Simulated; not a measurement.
# What PBEsol and r²SCAN cost for V2CuO6

The system is a periodic cell of composition V2CuO6. A run at the r²SCAN level (9 atoms, 6×5×4 k mesh) finished in 60 s, on 2 threads of an Intel Xeon 6975P-C (Granite Rapids). Every run below took under ten minutes.

Starting cell: 9 atoms, space group P-1, edges of 3.654, 4.968 and 6.796 Å, angles of 76.7°, 85.4° and 74°, 12.82 Å³ per atom. Relaxation of cell and atoms, run with an electronic-structure code. Further output: populations and field gradients. Settings: plane waves to 420 eV with PAW; a 6×5×4 k mesh; spin-polarised. PBEsol+U (U = 4 eV on Cu) took 6.0 min on 2 threads of an Intel Xeon 6975P-C (Granite Rapids). Result: relaxed volume 12.63 Å³/atom, gap 1.32 eV, net moment 1.00 μB.

The cell is the same as at the start above. Single point with forces, stress, populations and field gradients, computed with an electronic-structure code. Settings: plane waves to 500 eV with PAW; a 6×5×4 k mesh; spin-polarised. r²SCAN took 60 s on 2 threads of an Intel Xeon 6975P-C (Granite Rapids). Result: gap 1.34 eV, pressure −2.9 GPa, largest force 0.126 eV/Å, net moment 1.00 μB.

The r²SCAN run was launched with `dft run input.yaml --threads 2 --pin off --max-ram 5120MiB --backend cpu --events-out ev --progress --plain --runs-dir out`.

Times are wall-clock times, each measured once on a host shared with other jobs, which makes it rough. The times of the program are those of a development build of December 2026. With spin, its times can include a search for a lower state. Gaps are read on the k mesh, which can miss the band edges. The results hold for the settings shown, and need not be converged.
